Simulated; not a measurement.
# What PBEsol and HSE06 cost for VAl31As32

The system is a supercell of composition VAl31As32 with a charge of +1 per cell. A run at the HSE06 level (64 atoms, 1×1×1 shifted k mesh) finished in 2.6 min, on one NVIDIA GB300 GPU and 8 threads of an Arm Neoverse V2. Every run below took under five minutes.

Cell: 64 atoms, edges of 11.348 Å, angles of 90°, 22.83 Å³ per atom. Single point with forces, populations and analysis of states, run with an electronic-structure code. Settings: plane waves to 420 eV with PAW; a 1×1×1 shifted k mesh; spin-polarised; symmetry off. HSE06 took 2.6 min on one NVIDIA GB300 GPU and 8 threads of an Arm Neoverse V2. Result: largest force 0.361 eV/Å.

At one k point in this cell, the results of HSE06 may be off.

Starting cell: 64 atoms, edges of 11.348 Å, angles of 90°, 22.83 Å³ per atom. Its atoms' positions may differ from those above. Relaxation of the atoms, run with an electronic-structure code. Further output: populations. Settings: plane waves to 420 eV with PAW; a 1×1×1 shifted k mesh; spin-polarised; symmetry off. PBEsol took 15 s on one NVIDIA GB300 GPU and 8 threads of an Arm Neoverse V2. Result: gap 0.02 eV, net moment 1.00 μB.

The HSE06 run was launched with `dft run in.yaml --threads 8 --pin off --max-ram 118750MiB --runs-dir r --events-out ev --progress --plain --backend cuda --devices 0,`.

Times are wall-clock times, each measured once on a host shared with other jobs, which makes it rough. Other jobs may have used the GPU too. The program was a development build of December 2026, and later builds may differ in speed. With spin, its times can include a search for a lower state. Gaps lie between the cell's highest filled and lowest empty level on the k mesh. The results hold for the settings shown, and need not be converged.
